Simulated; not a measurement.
# Timings for GaSiH2ClF2: PBE0, CCSD(T) and more

GaSiH2ClF2 has 7 atoms, and is taken here as neutral and with spin multiplicity 1. A run at the CCSD(T)/def2-SVP level (106 basis functions) needed 11 s, on 2 threads of an Intel Xeon Platinum 8259CL (Cascade Lake).

Neighbour distances include: Ga–Cl 2.72 Å, Ga–F 1.90 Å, Si–Cl 2.17 Å, Si–F 1.64 to 2.08 Å. Single points, run with an electronic-structure code. Each run used 2 threads of an Intel Xeon Platinum 8259CL (Cascade Lake).
- PBE0 (def2-TZVPD, 241 functions; also forces): 13 s; energy −2875.00149 hartree, HOMO–LUMO gap 6.12 eV, dipole 3.50 D
- MP2 (def2-TZVPP, 222 functions; 21 frozen orbitals): 6.9 s; energy −2873.03420 hartree, correlation energy −1.02835 hartree
- CCSD(T) (def2-SVP, 106 functions; 21 frozen orbitals): 11 s; energy −2872.08361 hartree, correlation energy −0.84578 hartree

No ratio to PBE0/def2-TZVPD is drawn for MP2/def2-TZVPP or CCSD(T)/def2-SVP, since the runs differ in settings.

The CCSD(T)/def2-SVP run was launched with `dft run input.yaml --threads 2 --pin off --max-ram 4350MiB --events-out events.jsonl --progress --plain --runs-dir runs`.

Each time is the wall time of a single run on a host shared with other jobs, which makes it rough. The program was a development build of December 2026, and later builds may differ in speed. Unless noted, its times include a search for a lower state from other starts. The results hold for the settings shown, and need not be converged.
